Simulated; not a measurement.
# How long does r²SCAN take for YSi3?

The system is a crystal of composition YSi3. A relaxation of cell and atoms at the r²SCAN level (4 atoms, 12×12×12 k mesh) finished in 52 s, on 1 thread of an Arm Neoverse V1. Every run below took under a minute.

Starting cell: 4 atoms, space group Pm-3m, edges of 4.126 Å, angles of 90°, 17.56 Å³ per atom. Relaxations of cell and atoms, run with an electronic-structure code. Settings: a 12×12×12 k mesh; no spin polarisation.

| Method | Basis | Relaxed volume (Å³/atom) | Gap (eV) | Wall time | Hardware |
| --- | --- | --- | --- | --- | --- |
| PBE | PAW, 420 eV | 17.73 | none | 11 s | 1 thread, Intel Xeon 6975P-C (Granite Rapids) |
| r²SCAN | PAW, 500 eV | 17.69 | none | 52 s | 1 thread, Arm Neoverse V1 |

No ratio is drawn from the two times, since the runs differ in hardware and settings.

The r²SCAN run was launched with `dft run input.yaml --threads 1 --pin off --max-ram 3072MiB --backend cpu --events-out ev --progress --plain --runs-dir out`.

Each time is the wall time of a single run on a host shared with other jobs, which makes it rough. The times of the program are those of a development build of December 2026. The results hold for the settings shown, and need not be converged.
